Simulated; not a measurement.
C4H2FN3: results and run times by method

C4H2FN3 (SMILES N#Cc1cc(F)n[nH]1) has 10 atoms, and is taken here as neutral and with spin multiplicity 1. A run at the CCSD(T)/def2-SVP level (122 basis functions) took 31 s, on 2 threads of an Arm Neoverse V1.

Neighbour distances include: C–F 1.31 Å, N–N 1.32 Å, C–N 1.16 to 1.36 Å, C–C 1.39 to 1.42 Å. Single points, run with an electronic-structure code. Hardware for each run: 2 threads of an Arm Neoverse V1.

Method   Basis                       Energy (hartree)  Correlation energy (hartree)  Wall time  Notes
MP2      def2-TZVPP (276 functions)  −416.97718        −1.44483                      11 s       8 frozen orbitals
CCSD(T)  def2-SVP (122 functions)    −416.27769        −1.23245                      31 s       8 frozen orbitals

No cost ratio is given, since the runs differ in settings.

Another geometry was used too. Neighbour distances include: C–F 1.32 Å, N–N 1.32 Å, C–N 1.15 to 1.36 Å, C–C 1.39 to 1.40 Å. Single point, computed with an electronic-structure code. Settings: def2-SVP (122 functions); no search from other starts. r²SCAN-D4 took 2.6 s on 2 threads of an Arm Neoverse V1. Result: energy −417.14942 hartree, HOMO–LUMO gap 4.74 eV.

The CCSD(T)/def2-SVP run was launched with:
    dft run input.yaml --threads 2 --pin off --max-ram 5220MiB --events-out events.jsonl --progress --plain --runs-dir runs

Each time is the wall time of a single run on a host shared with other jobs, which makes it rough. The times of the program are those of a development build of December 2026. Unless noted, its times include a search for a lower state from other starts. The results hold for the settings shown, and need not be converged.
